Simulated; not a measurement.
# Timings for CHFGaOS: HF and r²SCAN

CHFGaOS has 6 atoms, and is taken here with a charge of +1 and with spin multiplicity 1. A run at the r²SCAN-D4/def2-SVP level (97 basis functions) took 1.2 s, on 1 thread of an AMD EPYC 9R45 (Zen 5). Every run below took under ten seconds.

Neighbour distances: C–S 1.62 Å, C–F 1.38 Å, C–O 1.28 Å, O–H 0.97 Å. No bond of normal length joins CHFOS and Ga, which come within 2.59 Å. Single points, run with an electronic-structure code. Each one ran with 1 thread of an AMD EPYC 9R45 (Zen 5).

| Method | Basis | Energy (hartree) | HOMO–LUMO gap (eV) | Wall time | Notes |
| --- | --- | --- | --- | --- | --- |
| r²SCAN-D4 | def2-SVP (97 functions) | −2535.91082 | 4.17 | 1.2 s | no search from other starts |
| HF | STO-3G (43 functions) | −2503.68729 | – | 0.90 s |  |

No cost ratio is given, since the runs differ in settings.

The r²SCAN-D4/def2-SVP run was launched with `dft run input.yaml --threads 1 --pin off --max-ram 2610MiB --events-out events.jsonl --progress --plain --runs-dir runs`.

Times are wall-clock times, each measured once on a host shared with other jobs, which makes it rough. The program was a development build of December 2026, and later builds may differ in speed. Unless noted, its times include a search for a lower state from other starts. The results hold for the settings shown, and need not be converged.
